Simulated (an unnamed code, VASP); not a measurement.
# Si16HO31 at 3 levels of theory: results, times and hardware

The system is a supercell of composition Si16HO31 with a charge of −1 per cell. A run at the HSE06 level (48 atoms, 1×1×1 k mesh) took 17 min in VASP, with 1 MPI rank on an Intel Xeon.

Cell: 48 atoms, edges of 10.098 Å, angles of 119.6°, 119.6° and 90.7°, 15.27 Å³ per atom. Single points with forces and stress, computed with VASP 6.6.1. Settings: a 1×1×1 k mesh; no spin polarisation. Each run used 1 MPI rank on an Intel Xeon.
- PBE (plane waves to 520 eV with PAW (H, O, Si)): 4.0 min; largest force 0.078 eV/Å
- r²SCAN (plane waves to 580 eV with PAW (H, O, Si); also fields on a grid): 12 min; largest force 0.423 eV/Å
- HSE06 (plane waves to 520 eV with PAW (H, O, Si); PRECFOCK = Fast): 17 min; largest force 0.603 eV/Å

No ratio to PBE is drawn for r²SCAN or HSE06, since the runs differ in settings. The times of r²SCAN and HSE06 include a first step with PBE, which took 4.1 min and 3.1 min.

Cell: 48 atoms, edges of 10.098 Å, angles of 119.6°, 119.6° and 90.7°, 15.27 Å³ per atom. Its atoms' positions may differ from those above. Single points with forces, computed with the unnamed code. Settings: no spin polarisation. Each run used 8 threads of an Intel Xeon Platinum 8259CL (Cascade Lake).
- PBE (plane waves to 420 eV with PAW (an earlier set); 2×2×2 shifted mesh; started from an earlier run; also populations and analysis of states): gap 2.23 eV, largest force 0.169 eV/Å
- r²SCAN (plane waves to 500 eV with PAW (an earlier set); 1×1×1 mesh): gap 2.31 eV, largest force 0.484 eV/Å
- HSE06 (plane waves to 420 eV with PAW (an earlier set); 1×1×1 mesh; started from an earlier run; also populations and analysis of states): gap 3.05 eV, largest force 0.647 eV/Å

No ratio to PBE is drawn for r²SCAN or HSE06, since the runs differ in settings.

Each step of the HSE06 (VASP) run was launched with `mpirun -np 1 vasp_gam > vasp.out`.

Each time is the wall time of a single run on a host shared with other jobs, which makes it rough. Gaps lie between the cell's highest filled and lowest empty level on the k mesh. The 1×1×1 mesh is coarse, and a denser one would cost more. The results hold for the settings shown, and need not be converged.
